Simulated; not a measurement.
# Timings for Si126P2: PBE, HSE06 and more

The system is a supercell of composition Si126P2 with a charge of +2 per cell. A run at the HSE06 level (128 atoms, 1×1×1 shifted k mesh) needed 31 s, on one NVIDIA H100 GPU and 4 threads of an AMD EPYC 7R13 (Zen 3), building on an earlier run.

Cell: 128 atoms, edges of 15.471 Å, angles of 60°, 20.46 Å³ per atom. Single points with forces, run with an electronic-structure code. Settings: no spin polarisation. Each run used one NVIDIA H100 GPU and 4 threads of an AMD EPYC 7R13 (Zen 3).
- PBE (plane waves to 420 eV with PAW (an earlier set); 2×2×2 shifted mesh; started from an earlier run; also populations and analysis of states): 21 s; gap 0.60 eV, largest force 0.049 eV/Å
- r²SCAN (plane waves to 500 eV with PAW (an earlier set); 2×2×2 shifted mesh): 11 s; gap 0.77 eV, largest force 0.055 eV/Å
- HSE06 (plane waves to 420 eV with PAW (an earlier set); 1×1×1 shifted mesh; started from an earlier run; also populations and analysis of states): 31 s; gap 1.21 eV, largest force 0.128 eV/Å

No ratio to PBE is drawn for r²SCAN or HSE06, since the runs differ in settings.

Times are wall-clock times, each measured once on a shared host, where other jobs can slow it. Other jobs may have used the GPU too. The program was a development build of December 2026, and later builds may differ in speed. Gaps lie between the cell's highest filled and lowest empty level on the k mesh. Results belong to these settings; their convergence is not shown here.
